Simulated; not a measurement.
The cost of calculations on Zn2Te2

Zn2Te2 has 4 atoms, and is taken here as neutral and with spin multiplicity 3, which need not be its ground state. A run at the PBE0-D4/def2-TZVPD level (220 basis functions) took 49 s, on 4 threads of an Arm Neoverse V2. Every run below took under a minute.

Neighbour distances: Te–Te 2.84 Å, Zn–Te 2.85 to 2.86 Å. Single points, run with an electronic-structure code. Settings: def2-TZVPD (220 functions); unrestricted; no search from other starts; core potential. Each one ran with 4 threads of an Arm Neoverse V2.

Method     Energy (hartree)  Wall time  Notes
PBE-D4     −4094.34966       10 s       started from an earlier run
r²SCAN-D4  −4095.05671       44 s       started from an earlier run
PBE0-D4    −4094.40462       49 s

No ratio to PBE-D4 is drawn for r²SCAN-D4 or PBE0-D4, because of different settings or a start from an earlier run.

The PBE0-D4 run was launched with:
    dft run in.yaml --threads 4 --pin off --events-out ev --progress --plain --max-ram 4787MiB

Times are wall-clock times, each measured once on a shared host, where other jobs can slow it. The program was a development build of December 2026, and later builds may differ in speed. Results belong to these settings; their convergence is not shown here.
